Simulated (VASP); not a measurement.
NaBa4Bi3O12 at 2 levels of theory: results, times and hardware

The system is a crystal of composition NaBa4Bi3O12. A run at the r²SCAN level (20 atoms, 4×4×4 k mesh) took 27 min in VASP, with 1 MPI rank on an Intel Xeon Platinum 8488C (Sapphire Rapids).

Cell: 20 atoms, space group Im-3m, edges of 7.534 Å, angles of 109.5°, 16.46 Å³ per atom. Single points with forces, stress and field gradients, run with VASP 6.6.1. Settings: plane waves to 520 eV with PAW (Ba_sv, Bi_d, Na_pv, O); a 4×4×4 k mesh; no spin polarisation. Hardware for each run: 1 MPI rank on an Intel Xeon Platinum 8488C (Sapphire Rapids).

Method  Gap (eV)  Pressure (GPa)  Largest force (eV/Å)  Wall time
PBE     0.30      −0.7            0.238                 7.3 min
r²SCAN  0.68      −4.4            0.565                 27 min

No cost ratio is given, since the runs differ in settings. The gap is 0.38 eV wider with r²SCAN than with PBE. The time of r²SCAN includes a first step with PBE, which took 7.0 min. A busy host probably lengthened the run of PBE.

Each step of the r²SCAN run was launched with:
    mpirun -np 1 vasp_std > vasp.out

Each time is the wall time of a single run on a shared host, where other jobs can slow it. Gaps are read on the k mesh, which can miss the band edges. Results belong to these settings; their convergence is not shown here.
